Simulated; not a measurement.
# The cost of calculations on C2H4GaNO

C2H4GaNO has 9 atoms, and is taken here with a charge of −1 and with spin multiplicity 2. A run at the B97M-V/def2-SVPD level (153 basis functions) needed 7.0 s, on 4 threads of an Arm Neoverse V2.

Neighbour distances include: Ga–C 2.02 to 2.06 Å, C–O 1.20 Å, C–N 1.37 to 1.46 Å, Ga–H 1.56 Å. Single point with forces, computed with an electronic-structure code. Settings: def2-SVPD (153 functions); unrestricted; no search from other starts. B97M-V took 7.0 s on 4 threads of an Arm Neoverse V2. Result: energy −2132.63505 hartree.

Another geometry was used too. Neighbour distances: C–O 1.50 Å, C–N 1.72 to 1.82 Å, N–H 1.27 Å. No bond of normal length joins its 5 pieces, which come within 1.37 Å. The geometry need not be a minimum. Single point, run with an electronic-structure code. Settings: def2-TZVPD (241 functions); unrestricted; density fitting. PBEsol-D3(BJ) took 9.5 s on 4 threads of an Arm Neoverse V2. Result: energy −2130.48377 hartree.

The B97M-V/def2-SVPD run was launched with `dft run in.yaml --threads 4 --pin off --events-out ev --progress --plain --max-ram 10444MiB`.

Each time is the wall time of a single run on a host shared with other jobs, which makes it rough. The times of the program are those of a development build of December 2026. Unless noted, its times include a search for a lower state from other starts. Results belong to these settings; their convergence is not shown here.
